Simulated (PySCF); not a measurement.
# What BLYP and PBE0 cost for C10H10Dy

C10H10Dy has 21 atoms, and is taken here with a charge of +1 and with spin multiplicity 1. A run at the PBE0 level (223 basis functions) needed 38 s in PySCF, on 4 threads of an Arm Neoverse N1, building on an earlier run. Every run below took under a minute.

Neighbour distances: Dy–C 2.59 to 2.62 Å, C–C 1.43 Å, C–H 1.10 Å. Single points with forces, run with PySCF 2.14.0. Settings: Dy lcecp-1-SVP with ECP55, C def2-SVP, H def2-SVP (223 functions); density fitting; 9 f electrons in the core, outside the multiplicity; started from an earlier run. Each run used 4 threads of an Arm Neoverse N1.

| Method | Energy (hartree) | HOMO–LUMO gap (eV) | Wall time |
| --- | --- | --- | --- |
| BLYP | −423.49286 | 3.02 | 32 s |
| HF | −420.71927 | 9.49 | 19 s |
| CAM-B3LYP | −423.45358 | 7.02 | 49 s |
| PBE0 | −423.26952 | 5.02 | 38 s |

No ratio to BLYP is drawn for CAM-B3LYP or PBE0, because of a start from an earlier run.

The PBE0 run was launched with `OMP_NUM_THREADS=4 python run.py`.

Each time is the wall time of a single run on a shared host, where other jobs can slow it. Results belong to these settings; their convergence is not shown here.
